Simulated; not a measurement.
Sn2S4 at 7 levels of theory: results, times and hardware

Sn2S4 has 6 atoms, and is taken here as neutral and with spin multiplicity 3, which need not be its ground state. A run at the CCSD(T)/def2-SVP level (124 basis functions) took 88 s, on 4 threads of an Arm Neoverse V1, building on an earlier run. Every run below took under five minutes.

Neighbour distances: Sn–S 2.60 to 2.82 Å, S–S 2.12 to 2.13 Å. Single points, run with an electronic-structure code. Settings: unrestricted; no search from other starts; core potential; started from an earlier run. Each one ran with 4 threads of an Arm Neoverse V1.

Method     Basis                      Energy (hartree)  Correlation energy (hartree)  Wall time  Notes
PBE-D4     def2-TZVP (248 functions)  −2020.90257       –                             9.5 s
B97M-V     def2-TZVP (248 functions)  −2021.12405       –                             36 s
r²SCAN-D4  def2-TZVP (248 functions)  −2021.60730       –                             24 s
HF         def2-TZVP (248 functions)  −2016.95026       –                             1.7 min
PBE0-D4    def2-TZVP (248 functions)  −2021.01443       –                             32 s
MP2        def2-TZVP (248 functions)  −2018.24568       −1.29540                      32 s       28 frozen orbitals
CCSD(T)    def2-SVP (124 functions)   −2017.15825       −0.77680                      88 s       28 frozen orbitals

No ratio to PBE-D4/def2-TZVP is drawn for the higher levels, because of different settings or a start from an earlier run.

The CCSD(T)/def2-SVP run was launched with:
    dft run in.yaml --threads 4 --pin off --events-out ev --progress --plain --max-ram 4787MiB

Each time is the wall time of a single run on a shared host, where other jobs can slow it. The times of the program are those of a development build of December 2026. Results belong to these settings; their convergence is not shown here.
